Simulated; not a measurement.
# In3Se: results and run times by method

The system is a crystal of composition In3Se. A relaxation of cell and atoms at the r²SCAN level (8 atoms, 6×6×6 k mesh) finished in 3.1 min, on 1 thread of an Arm Neoverse V2. Every run below took under five minutes.

Starting cell: 8 atoms, space group Pm-3n, edges of 6.091 Å, angles of 90°, 28.24 Å³ per atom. Relaxations of cell and atoms, computed with an electronic-structure code. Settings: a 6×6×6 k mesh; no spin polarisation.

| Method | Basis | Relaxed volume (Å³/atom) | Gap (eV) | Wall time | Hardware |
| --- | --- | --- | --- | --- | --- |
| PBE | PAW, 420 eV | 27.98 | none | 58 s | 1 thread, Intel Xeon Platinum 8375C (Ice Lake) |
| r²SCAN | PAW, 500 eV | 27.18 | none | 3.1 min | 1 thread, Arm Neoverse V2 |

No cost ratio is given, since the runs differ in hardware and settings.

The r²SCAN run was launched with `dft run input.yaml --threads 1 --pin off --max-ram 3072MiB --backend cpu --events-out ev --progress --plain --runs-dir out`.

Times are wall-clock times, each measured once on a host shared with other jobs, which makes it rough. The times of the program are those of a development build of December 2026. The results hold for the settings shown, and need not be converged.
